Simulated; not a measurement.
# What PBE and B2PLYP cost for C20H12F6S3

C20H12F6S3 has 41 atoms, and is taken here with a charge of +1 and with spin multiplicity 2. A run at the B2PLYP/def2-mTZVPP level (665 basis functions) finished in 97 s, on one NVIDIA H100 GPU and 2 threads of an AMD EPYC 7R13 (Zen 3). Every run below took under five minutes.

Neighbour distances: C–S 1.78 to 1.84 Å, C–F 1.34 to 1.36 Å, C–C 1.40 to 1.51 Å, C–H 1.10 Å. Single points, computed with an electronic-structure code. Settings: unrestricted; density fitting. Each run used one NVIDIA H100 GPU and 2 threads of an AMD EPYC 7R13 (Zen 3).
- PBE-D4 (def2-TZVP, 989 functions; no search from other starts; started from an earlier run): 13 s; energy −2561.35439 hartree
- BHLYP-D4 (def2-TZVP, 989 functions; no search from other starts; started from an earlier run): 21 s; energy −2562.65539 hartree
- PBE0-D4 (def2-TZVP, 989 functions; no search from other starts): 20 s; energy −2561.46842 hartree
- B2PLYP (def2-mTZVPP, 665 functions; 41 frozen orbitals; also forces): 97 s; energy −2561.65370 hartree

No ratio to PBE-D4/def2-TZVP is drawn for BHLYP-D4/def2-TZVP, PBE0-D4/def2-TZVP or B2PLYP/def2-mTZVPP, because of different settings or a start from an earlier run.

The B2PLYP/def2-mTZVPP run was launched with `dft run in.yaml --threads 2 --pin off --events-out ev --progress --plain --max-ram 22528MiB --backend cuda --devices 0, --max-vram 18GiB`.

Each time is the wall time of a single run on a host shared with other jobs, which makes it rough. Other jobs may have used the GPU too. The program was a development build of December 2026, and later builds may differ in speed. Unless noted, its times include a search for a lower state from other starts. Results belong to these settings; their convergence is not shown here.
